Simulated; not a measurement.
The cost of calculations on AlGeSiH2

AlGeSiH2 (SMILES [AlH2][Ge]#[Si]) has 5 atoms, and is taken here as neutral and with spin multiplicity 2. A run at the r²SCAN-D4/def2-SVP level (78 basis functions) needed 4.5 s, on 1 thread of an Intel Xeon Platinum 8488C (Sapphire Rapids). Every run below took under ten seconds.

Neighbour distances: Ge–Si 2.31 Å, Al–Ge 2.45 Å, Al–H 1.58 to 1.60 Å. Single points, run with an electronic-structure code. Settings: unrestricted. Hardware for each run: 1 thread of an Intel Xeon Platinum 8488C (Sapphire Rapids).

Method     Basis                    Energy (hartree)  Wall time  Notes
r²SCAN-D4  def2-SVP (78 functions)  −2609.54695       4.5 s      no search from other starts
HF         STO-3G (38 functions)    −2577.37774       2.0 s

No ratio is drawn from the two times, since the runs differ in settings. ⟨S²⟩ of the unrestricted determinant reaches 1.04, against 0.75 for a pure spin state.

The r²SCAN-D4/def2-SVP run was launched with:
    dft run input.yaml --threads 1 --pin off --max-ram 2610MiB --events-out events.jsonl --progress --plain --runs-dir runs

Each time is the wall time of a single run on a host shared with other jobs, which makes it rough. The times of the program are those of a development build of December 2026. Unless noted, its times include a search for a lower state from other starts. The results hold for the settings shown, and need not be converged.
